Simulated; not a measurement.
# Timings for B32N31Br: r²SCAN and HSE06

The system is a supercell of composition B32N31Br with a charge of +1 per cell. A run at the HSE06 level (64 atoms, 1×1×1 shifted k mesh) took 1.7 min, on 7 threads of an Arm Neoverse V2. Every run below took under five minutes.

Cell: 64 atoms, edges of 7.212 Å, angles of 90°, 5.86 Å³ per atom. Single points with forces, populations and analysis of states, computed with an electronic-structure code. Settings: a 1×1×1 shifted k mesh; spin-polarised; symmetry off. Each run used 7 threads of an Arm Neoverse V2.
- r²SCAN (plane waves to 500 eV with PAW): 29 s; gap 0.52 eV, largest force 0.183 eV/Å, net moment 1.00 μB
- HSE06 (plane waves to 420 eV with PAW): 1.7 min; gap 0.89 eV, largest force 0.141 eV/Å, net moment 1.00 μB

No cost ratio is given, since the runs differ in settings. At one k point in this cell, the results of HSE06 may be off.

The HSE06 run was launched with `dft run in.yaml --threads 7 --pin off --max-ram 13300MiB --runs-dir r --events-out ev --progress --plain`.

Times are wall-clock times, each measured once on a host shared with other jobs, which makes it rough. The program was a development build of December 2026, and later builds may differ in speed. With spin, its times can include a search for a lower state. Gaps lie between the cell's highest filled and lowest empty level on the k mesh. The 1×1×1 mesh is coarse, and a denser one would cost more. Results belong to these settings; their convergence is not shown here.
